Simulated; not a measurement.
# The cost of calculations on AlSiN2HCl

AlSiN2HCl (SMILES [Cl][Al-]12[N][Si]1=[NH+]2) has 6 atoms, and is taken here as neutral and with spin multiplicity 2. A run at the CCSD(T)/def2-SVP level (87 basis functions) needed 12 s, on 2 threads of an Intel Xeon 6975P-C (Granite Rapids). Every run below took under a minute.

Neighbour distances include: Al–Cl 2.09 Å, Al–Si 2.35 Å, Si–N 1.66 to 1.75 Å, Al–N 1.82 to 1.85 Å. Single points, run with an electronic-structure code. Settings: unrestricted. Each run used 2 threads of an Intel Xeon 6975P-C (Granite Rapids).
- PBE0 (def2-TZVPD, 215 functions; also forces): 13 s; energy −1101.86559 hartree, dipole 3.58 D
- MP2 (def2-TZVPP, 202 functions; 17 frozen orbitals): 32 s; energy −1100.73514 hartree, correlation energy −0.75520 hartree
- CCSD(T) (def2-SVP, 87 functions; 17 frozen orbitals): 12 s; energy −1100.12460 hartree, correlation energy −0.63801 hartree

No ratio to PBE0/def2-TZVPD is drawn for MP2/def2-TZVPP or CCSD(T)/def2-SVP, since the runs differ in settings.

Another geometry was used too. Neighbour distances include: Al–Cl 2.02 Å, Al–Si 2.42 Å, Si–N 1.68 to 1.74 Å, Al–N 1.84 to 1.90 Å. Single point, computed with an electronic-structure code. Settings: def2-SVP (87 functions); unrestricted; no search from other starts. r²SCAN-D4 took 2.2 s on 2 threads of an Intel Xeon 6975P-C (Granite Rapids). Result: energy −1101.75391 hartree.

The CCSD(T)/def2-SVP run was launched with `dft run input.yaml --threads 2 --pin off --max-ram 4350MiB --events-out events.jsonl --progress --plain --runs-dir runs`.

Each time is the wall time of a single run on a host shared with other jobs, which makes it rough. The program was a development build of December 2026, and later builds may differ in speed. Unless noted, its times include a search for a lower state from other starts. Results belong to these settings; their convergence is not shown here.
